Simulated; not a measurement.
# What PBE0 and CCSD(T) cost for CH3GeN

CH3GeN (SMILES [N-]=[C][GeH3]) has 6 atoms, and is taken here with a charge of −1 and with spin multiplicity 2. A run at the CCSD(T)/def2-SVPD level (102 basis functions) needed 28 s, on 2 threads of an Intel Xeon Platinum 8259CL (Cascade Lake).

Neighbour distances: Ge–C 2.22 Å, C–N 1.17 Å, Ge–H 1.57 to 1.68 Å. Single points, computed with an electronic-structure code. Settings: unrestricted. Each run used 2 threads of an Intel Xeon Platinum 8259CL (Cascade Lake).

| Method | Basis | Energy (hartree) | Correlation energy (hartree) | Wall time | Notes |
| --- | --- | --- | --- | --- | --- |
| PBE0 | def2-TZVPD (155 functions) | −2171.28896 | – | 6.6 s | also forces |
| MP2 | def2-TZVPPD (179 functions) | −2170.03621 | −0.61348 | 7.2 s | 11 frozen orbitals |
| CCSD(T) | def2-SVPD (102 functions) | −2169.63259 | −0.58279 | 28 s | 11 frozen orbitals |

No ratio to PBE0/def2-TZVPD is drawn for MP2/def2-TZVPPD or CCSD(T)/def2-SVPD, since the runs differ in settings. The highest filled level lies above zero in at least one run, where the extra charge is then held only by the finite basis.

The CCSD(T)/def2-SVPD run was launched with `dft run input.yaml --threads 2 --pin off --max-ram 4350MiB --events-out events.jsonl --progress --plain --runs-dir runs`.

Times are wall-clock times, each measured once on a shared host, where other jobs can slow it. The program was a development build of December 2026, and later builds may differ in speed. Unless noted, its times include a search for a lower state from other starts. Results belong to these settings; their convergence is not shown here.
